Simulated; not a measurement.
# C2H2BFSe: results and run times by method

C2H2BFSe (SMILES C#C[Se]BF) has 7 atoms, and is taken here as neutral and with spin multiplicity 1. A run at the CCSD(T)/def2-TZVPP level (200 basis functions) took 1.8 min, on 2 threads of an Intel Xeon Platinum 8259CL (Cascade Lake). Every run below took under five minutes.

Neighbour distances include: C–Se 1.83 Å, B–Se 1.94 Å, B–F 1.31 Å, C–C 1.20 Å. Single points, run with an electronic-structure code. Each run used 2 threads of an Intel Xeon Platinum 8259CL (Cascade Lake).

| Method | Basis | Energy (hartree) | Correlation energy (hartree) | HOMO–LUMO gap (eV) | Dipole (D) | Wall time | Notes |
| --- | --- | --- | --- | --- | --- | --- | --- |
| BLYP-D4 | def2-TZVPP (200 functions) | −2603.74171 | – | 4.11 | – | 2.9 s |  |
| revPBE-D4 | def2-TZVPP (200 functions) | −2603.49024 | – | 4.18 | – | 2.6 s |  |
| B97M-V | def2-TZVPP (200 functions) | −2603.27373 | – | 4.67 | – | 10 s |  |
| r²SCAN-D4 | def2-TZVPP (200 functions) | −2603.61894 | – | 4.64 | 0.23 | 6.0 s | also forces |
| HSE06-D4 | def2-TZVPP (200 functions) | −2603.21885 | – | 5.35 | – | 4.4 s |  |
| PBE0-D4 | def2-TZVPP (200 functions) | −2603.22599 | – | 6.12 | – | 3.9 s |  |
| r²SCANh-D4 | def2-TZVPP (200 functions) | −2603.60485 | – | 5.36 | – | 6.0 s |  |
| B2PLYP | def2-TZVPP (200 functions) | −2603.21608 | – | – | – | 7.5 s | 13 frozen orbitals |
| MP2 | def2-QZVPP (377 functions) | −2602.26843 | −1.26519 | – | – | 27 s | 13 frozen orbitals |
| RPA@PBE | def2-TZVPP (200 functions) | −2602.29581 | −1.40968 | – | – | 7.0 s | 13 frozen orbitals |
| CCSD(T) | def2-TZVPP (200 functions) | −2601.91521 | −0.96778 | – | – | 1.8 min | 13 frozen orbitals |

On like hardware and at like settings, B2PLYP/def2-TZVPP took about 2.6 times as long as BLYP-D4/def2-TZVPP, RPA@PBE/def2-TZVPP about 2.5 times and CCSD(T)/def2-TZVPP about 37 times. No ratio to BLYP-D4/def2-TZVPP is drawn for r²SCAN-D4/def2-TZVPP or MP2/def2-QZVPP, since the runs differ in settings.

The CCSD(T)/def2-TZVPP run was launched with `dft run in.yaml --threads 2 --pin off --events-out ev --progress --plain --max-ram 4352MiB`.

Each time is the wall time of a single run on a shared host, where other jobs can slow it. The program was a development build of December 2026, and later builds may differ in speed. Unless noted, its times include a search for a lower state from other starts. The results hold for the settings shown, and need not be converged.
